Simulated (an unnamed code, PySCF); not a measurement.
# The cost of calculations on C8H4S

C8H4S (SMILES C#CC#Cc1cccs1) has 13 atoms, and is taken here as neutral and with spin multiplicity 1. A run at the CCSD(T)/def2-SVP level (150 basis functions) finished in 38 s in the unnamed code, on 4 threads of an Arm Neoverse V2.

Neighbour distances: C–S 1.71 to 1.74 Å, C–C 1.22 to 1.42 Å, C–H 1.07 to 1.09 Å. Single points, computed with the unnamed code. Hardware for each run: 4 threads of an Arm Neoverse V2.
- MP2 (def2-TZVPP, 346 functions; 13 frozen orbitals): 14 s; energy −704.18088 hartree, correlation energy −1.39966 hartree
- CCSD(T) (def2-SVP, 150 functions; 13 frozen orbitals): 38 s; energy −703.54621 hartree, correlation energy −1.24332 hartree

No cost ratio is given, since the runs differ in settings.

Another geometry was used too. Neighbour distances: C–S 1.72 to 1.75 Å, C–C 1.21 to 1.41 Å, C–H 1.05 to 1.08 Å. NMR calculation with field gradients, run with PySCF 2.14.0 (with in-house routines). Settings: pcSseg-1 (180 functions); density fitting; continuum solvent, chloroform; B97-2. Result: mean C shielding 80.4 ppm, mean H shielding 25.51 ppm, HOMO–LUMO gap 4.50 eV.

Neighbour distances: C–S 1.72 to 1.75 Å, C–C 1.21 to 1.41 Å, C–H 1.05 to 1.08 Å. Single point, computed with the unnamed code. Settings: def2-SVP (150 functions); no search from other starts. r²SCAN-D4 took 1.9 s on 4 threads of an Arm Neoverse V2. Result: energy −704.75711 hartree.

The CCSD(T)/def2-SVP run was launched with `dft run input.yaml --threads 4 --pin off --max-ram 7830MiB --events-out events.jsonl --progress --plain --runs-dir runs`.

Times are wall-clock times, each measured once on a host shared with other jobs, which makes it rough. The unnamed code was a development build of December 2026, and later builds may differ in speed. Unless noted, its times include a search for a lower state from other starts. Results belong to these settings; their convergence is not shown here.
